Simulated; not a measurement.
Al7 at 3 levels of theory: results, times and hardware

Al7 has 7 atoms, and is taken here with a charge of +1 and with spin multiplicity 1. A run at the PBE0-D4/def2-TZVP level (259 basis functions) took 5.5 s, on 4 threads of an Intel Xeon 6975P-C (Granite Rapids). Every run below took under ten seconds.

Neighbour distances: Al–Al 2.57 to 2.89 Å. Single points, computed with an electronic-structure code. Settings: def2-TZVP (259 functions); no search from other starts. Each run used 4 threads of an Intel Xeon 6975P-C (Granite Rapids).

Method     Energy (hartree)  HOMO–LUMO gap (eV)  Wall time  Notes
PBE-D4     −1695.95764       0.80                2.7 s      started from an earlier run
r²SCAN-D4  −1696.67338       0.92                5.5 s      started from an earlier run
PBE0-D4    −1696.08117       2.02                5.5 s

No ratio to PBE-D4 is drawn for r²SCAN-D4 or PBE0-D4, because of different settings or a start from an earlier run.

The PBE0-D4 run was launched with:
    dft run in.yaml --threads 4 --pin off --events-out ev --progress --plain --max-ram 4787MiB

Each time is the wall time of a single run on a shared host, where other jobs can slow it. The times of the program are those of a development build of December 2026. Results belong to these settings; their convergence is not shown here.
